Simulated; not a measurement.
# Timings for InSi47C48H: PBE, HSE06 and more

The system is a supercell of composition InSi47C48H with a charge of +1 per cell. A run at the HSE06 level (97 atoms, 1×1×1 shifted k mesh) took 9.2 min, on 8 threads of an Arm Neoverse V2, building on an earlier run. Every run below took under ten minutes.

Cell: 97 atoms, edges of 10.718, 10.718 and 10.129 Å, angles of 90°, 90° and 120°, 10.39 Å³ per atom. Single points with forces, run with an electronic-structure code. Settings: spin-polarised; total moment held. Each one ran with 8 threads of an Arm Neoverse V2.

| Method | Basis | k mesh | Gap (eV) | Largest force (eV/Å) | Net moment (μB) | Wall time | Notes |
| --- | --- | --- | --- | --- | --- | --- | --- |
| PBE | PAW (an earlier set), 420 eV | 2×2×2 shifted | 0.02 | 0.125 | 1.00 | 1.8 min | started from an earlier run; also populations, field gradients and analysis of states |
| r²SCAN | PAW (an earlier set), 500 eV | 1×1×1 shifted | 0.19 | 0.430 | 1.00 | 54 s |  |
| HSE06 | PAW (an earlier set), 420 eV | 1×1×1 shifted | – | 0.278 | – | 9.2 min | started from an earlier run; also populations, field gradients and analysis of states |

No ratio to PBE is drawn for r²SCAN or HSE06, since the runs differ in settings. At one k point in this cell, the results of HSE06 may be off.

The HSE06 run was launched with `dft run input.yaml --threads 8 --pin off --max-ram 19783MiB --backend cpu --events-out ev --progress --plain --runs-dir out`.

Each time is the wall time of a single run on a shared host, where other jobs can slow it. The times of the program are those of a development build of December 2026. With spin, its times can include a search for a lower state. Gaps lie between the cell's highest filled and lowest empty level on the k mesh. The results hold for the settings shown, and need not be converged.
